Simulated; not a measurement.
What LDA and CCSD(T) cost for C3H6BIn

C3H6BIn has 11 atoms, and is taken here as neutral and with spin multiplicity 1. A run at the CCSD(T)/def2-TZVPP level (258 basis functions) needed 3.6 min, on 4 threads of an Arm Neoverse V2. Every run below took under five minutes.

Neighbour distances include: In–B 2.26 Å, C–C 1.29 to 1.63 Å, B–C 1.47 to 1.95 Å, In–H 1.73 to 1.74 Å. Single points, computed with an electronic-structure code. Settings: core potential. Hardware for each run: 4 threads of an Arm Neoverse V2.

Method      Basis                       Energy (hartree)  Correlation energy (hartree)  HOMO–LUMO gap (eV)  Dipole (D)  Wall time  Notes
LDA         def2-TZVPP (258 functions)  −331.12074        –                             3.23                –           1.4 s
BLYP-D4     def2-TZVPP (258 functions)  −332.72784        –                             3.26                –           2.8 s
B97M-V      def2-TZVPP (258 functions)  −332.85333        –                             3.58                –           12 s
r²SCAN-D4   def2-TZVPP (258 functions)  −332.81130        –                             3.79                2.44        6.0 s      also forces
HSE06-D4    def2-TZVPP (258 functions)  −332.64249        –                             4.34                –           3.4 s
PBE0-D4     def2-TZVPP (258 functions)  −332.65355        –                             5.09                –           3.2 s
r²SCAN0-D4  def2-TZVPP (258 functions)  −332.76327        –                             5.36                –           5.5 s
PBE-QIDH    def2-TZVPP (258 functions)  −332.41430        –                             –                   –           7.0 s      8 frozen orbitals
MP2         def2-QZVPP (490 functions)  −332.01010        −1.10952                      –                   –           24 s       8 frozen orbitals
RPA@PBE     def2-TZVPP (258 functions)  −332.24144        −1.40575                      –                   –           7.0 s      8 frozen orbitals
CCSD(T)     def2-TZVPP (258 functions)  −331.84516        −0.95218                      –                   –           3.6 min    8 frozen orbitals

With matching settings and hardware, PBE-QIDH/def2-TZVPP took about 5.0 times as long as LDA/def2-TZVPP, RPA@PBE/def2-TZVPP about 5.0 times and CCSD(T)/def2-TZVPP about 160 times. No ratio to LDA/def2-TZVPP is drawn for r²SCAN-D4/def2-TZVPP or MP2/def2-QZVPP, since the runs differ in settings.

The CCSD(T)/def2-TZVPP run was launched with:
    dft run in.yaml --threads 4 --pin off --events-out ev --progress --plain --max-ram 10444MiB

Times are wall-clock times, each measured once on a shared host, where other jobs can slow it. The program was a development build of December 2026, and later builds may differ in speed. Unless noted, its times include a search for a lower state from other starts. Results belong to these settings; their convergence is not shown here.
